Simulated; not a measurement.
How long does CCSD(T) take for CH3BOS?

CH3BOS has 7 atoms, and is taken here as neutral and with spin multiplicity 1. A run at the CCSD(T)/def2-TZVPP level (177 basis functions) needed 39 s, on 2 threads of an Arm Neoverse V2. Every run below took under a minute.

Neighbour distances include: C–S 1.69 Å, C–O 1.34 Å, B–O 1.38 Å, S–H 1.36 Å. Single points, run with an electronic-structure code. Settings: def2-TZVPP (177 functions). Each run used 2 threads of an Arm Neoverse V2.

Method     Energy (hartree)  Correlation energy (hartree)  HOMO–LUMO gap (eV)  Wall time  Notes
PBE-D4     −537.83635        –                             –                   1.6 s
r²SCAN-D4  −538.06958        –                             –                   3.8 s
B3LYP-D4   −538.21087        –                             –                   2.3 s
PBE0-D4    −537.87269        –                             4.68                2.5 s
ωB97M-V    −538.10511        –                             –                   7.5 s
CCSD(T)    −537.42013        −0.71424                      –                   39 s       8 frozen orbitals

On like hardware and at like settings, r²SCAN-D4 took about 2.3 times as long as PBE-D4, ωB97M-V about 4.7 times and CCSD(T) about 24 times.

The CCSD(T) run was launched with:
    dft run in.yaml --threads 2 --pin off --events-out ev --progress --plain --max-ram 4352MiB

Each time is the wall time of a single run on a shared host, where other jobs can slow it. The program was a development build of December 2026, and later builds may differ in speed. Unless noted, its times include a search for a lower state from other starts. Results belong to these settings; their convergence is not shown here.
